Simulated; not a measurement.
# Timings for PdP2: PBEsol and r²SCAN

The system is a crystal of composition PdP2. A relaxation of cell and atoms at the r²SCAN+rVV10 level (6 atoms, 8×8×8 k mesh) needed 1.9 min, on 2 threads of an AMD EPYC 9R45 (Zen 5).

Starting cell: 6 atoms, space group R-3m, edges of 7.976 Å, angles of 27.3°, 15.69 Å³ per atom. Relaxation of cell and atoms, computed with an electronic-structure code. Settings: plane waves to 500 eV with PAW; an 8×8×8 k mesh; no spin polarisation. r²SCAN+rVV10 took 1.9 min on 2 threads of an AMD EPYC 9R45 (Zen 5). Result: relaxed volume 14.89 Å³/atom, no gap.

Starting cell: 6 atoms, space group R-3m, edges of 8.231 Å, angles of 26.9°, 16.83 Å³ per atom. Relaxation of cell and atoms, computed with an electronic-structure code. Settings: plane waves to 420 eV with PAW; a 6×6×6 k mesh; no spin polarisation. PBEsol took 12 s on 2 threads of an AMD EPYC 9R45 (Zen 5). Result: relaxed volume 15.69 Å³/atom, no gap.

The r²SCAN+rVV10 run was launched with `dft run input.yaml --threads 2 --pin off --max-ram 2211MiB --backend cpu --events-out ev --progress --plain --runs-dir out`.

Times are wall-clock times, each measured once on a shared host, where other jobs can slow it. The times of the program are those of a development build of December 2026. Results belong to these settings; their convergence is not shown here.
